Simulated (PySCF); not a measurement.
# C6H8F3P: results and run times by method

C6H8F3P (SMILES C=CC1PCC1C(F)(F)F) has 18 atoms, and is taken here as neutral and with spin multiplicity 1. An NMR calculation at the PBE0/pcSseg-1 level (217 basis functions) took 39 s in PySCF, on 1 thread of an Arm Neoverse V1. Every run below took under a minute.

Neighbour distances include: C–P 1.89 to 1.92 Å, C–F 1.33 to 1.34 Å, C–C 1.33 to 1.55 Å, P–H 1.43 Å. NMR calculations, computed with PySCF 2.14.0 (with in-house routines). Settings: pcSseg-1 (217 functions); density fitting. Hardware for each run: 1 thread of an Arm Neoverse V1.
- PBE0 (continuum solvent, acetonitrile): 39 s; mean C shielding 101.0 ppm, mean H shielding 27.07 ppm, HOMO–LUMO gap 6.89 eV
- WP04: 38 s; mean C shielding 87.4 ppm, mean H shielding 27.82 ppm, HOMO–LUMO gap 5.98 eV

No ratio is drawn from the two times, since the runs differ in settings.

Each time is the wall time of a single run on a host shared with other jobs, which makes it rough. The results hold for the settings shown, and need not be converged.
